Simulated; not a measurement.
# What PBE and PBE0 cost for C8H20O2Si

C8H20O2Si has 31 atoms, and is taken here with a charge of +1 and with spin multiplicity 2. A run at the PBE0-D4/def2-TZVP level (467 basis functions) finished in 8.5 s, on one NVIDIA H100 GPU and 2 threads of an AMD EPYC 7R13 (Zen 3).

Neighbour distances include: Si–O 1.66 to 1.67 Å, Si–C 1.87 Å, C–O 1.42 to 1.43 Å, C–C 1.52 Å. Single points, computed with an electronic-structure code. Settings: def2-TZVP (467 functions); unrestricted; no search from other starts; density fitting. Each run used one NVIDIA H100 GPU and 2 threads of an AMD EPYC 7R13 (Zen 3).
- PBE-D4 (started from an earlier run): 6.0 s; energy −756.09530 hartree
- PBE0-D4: 8.5 s; energy −756.16290 hartree
- r²SCANh-D4 (started from an earlier run): 6.5 s; energy −756.51432 hartree

No ratio to PBE-D4 is drawn for PBE0-D4 or r²SCANh-D4, because of different settings or a start from an earlier run.

The starting geometry is the same as above. Geometry optimisation, computed with an electronic-structure code. Settings: def2-SVP (258 functions); unrestricted; no search from other starts. r²SCAN-D4 took 65 s on one NVIDIA H100 GPU and 2 threads of an AMD EPYC 7R13 (Zen 3). Result: energy −755.90877 hartree.

The PBE0-D4/def2-TZVP run was launched with `dft run in.yaml --threads 2 --pin off --events-out ev --progress --plain --max-ram 32768MiB --backend cuda --devices 0, --max-vram 18GiB`.

Each time is the wall time of a single run on a host shared with other jobs, which makes it rough. Other jobs may have used the GPU too. The program was a development build of December 2026, and later builds may differ in speed. Results belong to these settings; their convergence is not shown here.
